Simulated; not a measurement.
# What PBE and HSE06 cost for PaO

The system is a crystal of composition PaO. A run at the HSE06 level (2 atoms, 8×8×8 k mesh) needed 2.7 min, on 2 threads of an Arm Neoverse V1, building on an earlier run. Every run below took under five minutes.

Cell: 2 atoms, space group F-43m, edges of 3.814 Å, angles of 60°, 19.62 Å³ per atom. Single points with forces, stress and populations, computed with an electronic-structure code. Settings: plane waves to 420 eV with PAW. Each run used 2 threads of an Arm Neoverse V1.

| Method | k mesh | Gap (eV) | Pressure (GPa) | Net moment (μB) | Wall time | Notes |
| --- | --- | --- | --- | --- | --- | --- |
| PBE+U | 10×10×10 | none | −0.1 | – | 6.4 s | U = 3 eV on Pa; no spin polarisation |
| HSE06 | 8×8×8 | none | −7.0 | 0.30 | 2.7 min | spin-polarised; started from an earlier run; also fields on a grid |

No ratio is drawn from the two times, since the runs differ in settings.

The HSE06 run was launched with `dft run input.yaml --threads 2 --pin off --max-ram 3072MiB --backend cpu --events-out ev --progress --plain --runs-dir out`.

Times are wall-clock times, each measured once on a host shared with other jobs, which makes it rough. The times of the program are those of a development build of December 2026. With spin, its times can include a search for a lower state. The results hold for the settings shown, and need not be converged.
